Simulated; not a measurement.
# C3H9NZn: results and run times by method

C3H9NZn has 14 atoms, and is taken here as neutral and with spin multiplicity 3, which need not be its ground state. A run at the r²SCAN-D4/def2-SVP level (132 basis functions) needed 6.0 s, on 2 threads of an Arm Neoverse V2. Every run below took under ten seconds.

Neighbour distances: Zn–N 2.08 Å, C–C 1.48 to 1.49 Å, N–H 1.02 Å, C–H 1.08 to 1.10 Å. No bond of normal length joins C3H7 and ZnNH2, which come within 2.45 Å. Single points, run with an electronic-structure code. Settings: unrestricted. Each run used 2 threads of an Arm Neoverse V2.
- r²SCAN-D4 (def2-SVP, 132 functions; no search from other starts): 6.0 s; energy −1953.27593 hartree
- HF (STO-3G, 47 functions): 8.7 s; energy −1928.59572 hartree

No cost ratio is given, since the runs differ in settings. ⟨S²⟩ of the unrestricted determinant reaches 3.00, against 2.00 for a pure spin state.

The r²SCAN-D4/def2-SVP run was launched with `dft run input.yaml --threads 2 --pin off --max-ram 6090MiB --events-out events.jsonl --progress --plain --runs-dir runs`.

Times are wall-clock times, each measured once on a shared host, where other jobs can slow it. The times of the program are those of a development build of December 2026. Unless noted, its times include a search for a lower state from other starts. The results hold for the settings shown, and need not be converged.
